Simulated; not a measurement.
# C2HF3: results and run times by method

C2HF3 (SMILES [CH]C(F)(F)F) has 6 atoms, and is taken here as neutral and with spin multiplicity 1. A run at the r²SCAN-D4/def2-SVP level (75 basis functions) finished in 0.87 s, on 2 threads of an Arm Neoverse V2.

Neighbour distances: C–F 1.31 to 1.44 Å, C–C 1.44 Å, C–H 1.10 Å. Single points, run with an electronic-structure code. Each run used 2 threads of an Arm Neoverse V2.

| Method | Basis | Energy (hartree) | Wall time | Notes |
| --- | --- | --- | --- | --- |
| r²SCAN-D4 | def2-SVP (75 functions) | −375.70781 | 0.87 s | no search from other starts |
| HF | STO-3G (26 functions) | −369.32610 | 0.08 s |  |

No ratio is drawn from the two times, since the runs differ in settings.

The r²SCAN-D4/def2-SVP run was launched with `dft run input.yaml --threads 2 --pin off --max-ram 4350MiB --events-out events.jsonl --progress --plain --runs-dir runs`.

Times are wall-clock times, each measured once on a host shared with other jobs, which makes it rough. The program was a development build of December 2026, and later builds may differ in speed. Unless noted, its times include a search for a lower state from other starts. The results hold for the settings shown, and need not be converged.
